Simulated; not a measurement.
# What PBE and r²SCAN cost for Zn2SnO3

The system is a crystal of composition Zn2SnO3. A run at the r²SCAN level (6 atoms, 12×12×12 k mesh) finished in 1.7 min, on 1 thread of an Intel Xeon at 2.7 GHz. Every run below took under five minutes.

Cell: 6 atoms, space group I-4m2, edges of 7.850 Å, angles of 154.9°, 154.9° and 35.8°, 14.48 Å³ per atom. Single points with forces and stress, computed with an electronic-structure code. Settings: a 12×12×12 k mesh; no spin polarisation. Hardware for each run: 1 thread of an Intel Xeon at 2.7 GHz.
- PBE (plane waves to 420 eV with PAW; also bands on a path, DOS, Bader charges, populations and fields on a grid): 4.0 min; no gap, pressure 0.0 GPa, largest force 0.001 eV/Å
- r²SCAN (plane waves to 500 eV with PAW): 1.7 min; no gap, pressure −4.5 GPa, largest force 0.090 eV/Å

No ratio is drawn from the two times, since the runs differ in settings.

The r²SCAN run was launched with `dft run input.yaml --threads 1 --pin off --max-ram 2560MiB --backend cpu --events-out ev --progress --plain --runs-dir out`.

Each time is the wall time of a single run on a shared host, where other jobs can slow it. The program was a development build of December 2026, and later builds may differ in speed. The results hold for the settings shown, and need not be converged.
